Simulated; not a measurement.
# The cost of calculations on C5H7NO

C5H7NO (SMILES Cc1[nH]ccc1O) has 14 atoms, and is taken here as neutral and with spin multiplicity 3, which need not be its ground state. A run at the PBE0/def2-SVPD level (199 basis functions) finished in 40 s, on 2 threads of an Intel Xeon at 2.5 GHz (Skylake/Cascade Lake). Every run below took under a minute.

Neighbour distances include: C–O 1.36 Å, C–N 1.37 to 1.38 Å, C–C 1.39 to 1.49 Å, O–H 0.96 Å. Single point, computed with an electronic-structure code. Settings: def2-SVPD (199 functions); unrestricted. PBE0 took 40 s on 2 threads of an Intel Xeon at 2.5 GHz (Skylake/Cascade Lake). Result: energy −323.98110 hartree.

Another geometry was used too. Neighbour distances include: C–O 1.37 Å, C–N 1.36 to 1.37 Å, C–C 1.37 to 1.49 Å, O–H 0.96 Å. Single point, computed with an electronic-structure code. Settings: def2-SVP (133 functions); unrestricted; no search from other starts. r²SCAN-D4 took 12 s on 2 threads of an Intel Xeon at 2.5 GHz (Skylake/Cascade Lake). Result: energy −324.13751 hartree.

The PBE0/def2-SVPD run was launched with `dft run input.yaml --threads 2 --pin off --max-ram 5220MiB --events-out events.jsonl --progress --plain --runs-dir runs`.

Each time is the wall time of a single run on a shared host, where other jobs can slow it. The times of the program are those of a development build of December 2026. Unless noted, its times include a search for a lower state from other starts. Results belong to these settings; their convergence is not shown here.
